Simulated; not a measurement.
# K3Sb: results and run times by method

The system is a crystal of composition K3Sb. A relaxation of cell and atoms at the r²SCAN+rVV10 level (8 atoms, 6×6×2 k mesh) finished in 1.9 min, on 4 threads of an AMD EPYC (Zen 3). Every run below took under five minutes.

Starting cell: 8 atoms, space group P6_3/mmc, edges of 6.013, 6.013 and 10.678 Å, angles of 90°, 90° and 120°, 41.80 Å³ per atom. Relaxation of cell and atoms, run with an electronic-structure code. Further output: fields on a grid. Settings: plane waves to 500 eV with PAW; a 6×6×2 k mesh; no spin polarisation. r²SCAN+rVV10 took 1.9 min on 4 threads of an AMD EPYC (Zen 3). Result: relaxed volume 42.02 Å³/atom, gap 0.79 eV.

Starting cell: 8 atoms, space group Cmcm, edges of 7.372, 7.372 and 11.008 Å, angles of 90°, 90° and 144.9°, 43.04 Å³ per atom. Relaxation of cell and atoms, run with an electronic-structure code. Settings: plane waves to 420 eV with PAW; a 6×6×2 k mesh; no spin polarisation. PBEsol took 3.2 min on 4 threads of an AMD EPYC (Zen 3). Result: relaxed volume 41.80 Å³/atom, gap 0.43 eV.

The r²SCAN+rVV10 run was launched with `dft run input.yaml --threads 4 --pin off --max-ram 4608MiB --backend cpu --events-out ev --progress --plain --runs-dir out`.

Each time is the wall time of a single run on a host shared with other jobs, which makes it rough. The program was a development build of December 2026, and later builds may differ in speed. Gaps are read on the k mesh, which can miss the band edges. The results hold for the settings shown, and need not be converged.
